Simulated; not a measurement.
# B2H2Cl4 at 3 levels of theory: results, times and hardware

B2H2Cl4 (SMILES Cl[B-]1(Cl)[Cl+][BH2-][Cl+]1) has 8 atoms, and is taken here as neutral and with spin multiplicity 1. A run at the CCSD(T)/def2-SVP level (110 basis functions) took 9.3 s, on 2 threads of an Arm Neoverse V1. Every run below took under ten seconds.

Neighbour distances: B–Cl 1.77 to 1.98 Å, B–H 1.20 Å. Single points, run with an electronic-structure code. Each one ran with 2 threads of an Arm Neoverse V1.

| Method | Basis | Energy (hartree) | Correlation energy (hartree) | Wall time | Notes |
| --- | --- | --- | --- | --- | --- |
| MP2 | def2-TZVPP (258 functions) | −1889.69483 | −0.99135 | 8.1 s | 22 frozen orbitals |
| CCSD(T) | def2-SVP (110 functions) | −1888.83730 | −0.80993 | 9.3 s | 22 frozen orbitals |

No ratio is drawn from the two times, since the runs differ in settings.

Another geometry was used too. Neighbour distances: B–Cl 1.77 to 1.96 Å, B–H 1.17 Å. Single point, computed with an electronic-structure code. Settings: def2-SVP (110 functions); no search from other starts. r²SCAN-D4 took 2.5 s on 2 threads of an Arm Neoverse V1. Result: energy −1891.07113 hartree, HOMO–LUMO gap 6.35 eV.

The CCSD(T)/def2-SVP run was launched with `dft run input.yaml --threads 2 --pin off --max-ram 5220MiB --events-out events.jsonl --progress --plain --runs-dir runs`.

Each time is the wall time of a single run on a host shared with other jobs, which makes it rough. The times of the program are those of a development build of December 2026. Unless noted, its times include a search for a lower state from other starts. Results belong to these settings; their convergence is not shown here.
